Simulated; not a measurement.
# C3H4N at 4 levels of theory: results, times and hardware

C3H4N (SMILES [CH2-]CC#N) has 8 atoms, and is taken here with a charge of −1 and with spin multiplicity 1. A run at the CCSD(T)/def2-SVPD level (112 basis functions) finished in 6.9 s, on 2 threads of an Intel Xeon Platinum 8259CL (Cascade Lake).

Neighbour distances: C–N 1.17 Å, C–C 1.48 to 1.53 Å, C–H 1.11 Å. Single points, run with an electronic-structure code. Each run used 2 threads of an Intel Xeon Platinum 8259CL (Cascade Lake).

| Method | Basis | Energy (hartree) | Correlation energy (hartree) | HOMO–LUMO gap (eV) | Wall time | Notes |
| --- | --- | --- | --- | --- | --- | --- |
| PBE0 | def2-TZVPD (184 functions) | −171.26896 | – | 3.35 | 3.3 s | also forces |
| MP2 | def2-TZVPPD (216 functions) | −171.06747 | −0.70584 | – | 3.9 s | 4 frozen orbitals |
| CCSD(T) | def2-SVPD (112 functions) | −170.82934 | −0.65825 | – | 6.9 s | 4 frozen orbitals |

No ratio to PBE0/def2-TZVPD is drawn for MP2/def2-TZVPPD or CCSD(T)/def2-SVPD, since the runs differ in settings. The highest filled level lies above zero in at least one run, where the extra charge is then held only by the finite basis.

Another geometry was used too. Neighbour distances: C–N 1.17 Å, C–C 1.44 to 1.53 Å, C–H 1.10 to 1.11 Å. Single point, computed with an electronic-structure code. Settings: def2-SVPD (112 functions); no search from other starts. r²SCAN-D4 took 1.2 s on 2 threads of an Intel Xeon Platinum 8259CL (Cascade Lake). Result: energy −171.18361 hartree.

The CCSD(T)/def2-SVPD run was launched with `dft run input.yaml --threads 2 --pin off --max-ram 4350MiB --events-out events.jsonl --progress --plain --runs-dir runs`.

Each time is the wall time of a single run on a host shared with other jobs, which makes it rough. The program was a development build of December 2026, and later builds may differ in speed. Unless noted, its times include a search for a lower state from other starts. The results hold for the settings shown, and need not be converged.
